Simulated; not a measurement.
What r²SCAN and CCSD(T) cost for C2H11GaSi2

C2H11GaSi2 (SMILES [SiH3][CH2][GaH][CH2][SiH3]) has 16 atoms, and is taken here as neutral and with spin multiplicity 1. A run at the CCSD(T)/def2-SVP level (151 basis functions) needed 48 s, on 2 threads of an Arm Neoverse V2. Every run below took under a minute.

Neighbour distances include: Ga–C 1.97 Å, Si–C 1.87 to 1.88 Å, Ga–H 1.57 Å, Si–H 1.50 Å. Single points, run with an electronic-structure code. Each run used 2 threads of an Arm Neoverse V2.

Method   Basis                       Energy (hartree)  Correlation energy (hartree)  Wall time  Notes
MP2      def2-TZVPP (348 functions)  −2584.15144       −0.84798                      16 s       21 frozen orbitals
CCSD(T)  def2-SVP (151 functions)    −2583.56594       −0.80399                      48 s       21 frozen orbitals

No cost ratio is given, since the runs differ in settings.

Another geometry was used too. Neighbour distances include: Ga–C 2.03 to 2.04 Å, Si–C 1.90 Å, Ga–H 1.61 Å, Si–H 1.47 Å. Single point, run with an electronic-structure code. Settings: def2-SVP (151 functions); no search from other starts. r²SCAN-D4 took 4.5 s on 2 threads of an Arm Neoverse V2. Result: energy −2586.05310 hartree, HOMO–LUMO gap 4.81 eV.

The CCSD(T)/def2-SVP run was launched with:
    dft run input.yaml --threads 2 --pin off --max-ram 5220MiB --events-out events.jsonl --progress --plain --runs-dir runs

Times are wall-clock times, each measured once on a host shared with other jobs, which makes it rough. The times of the program are those of a development build of December 2026. Unless noted, its times include a search for a lower state from other starts. The results hold for the settings shown, and need not be converged.
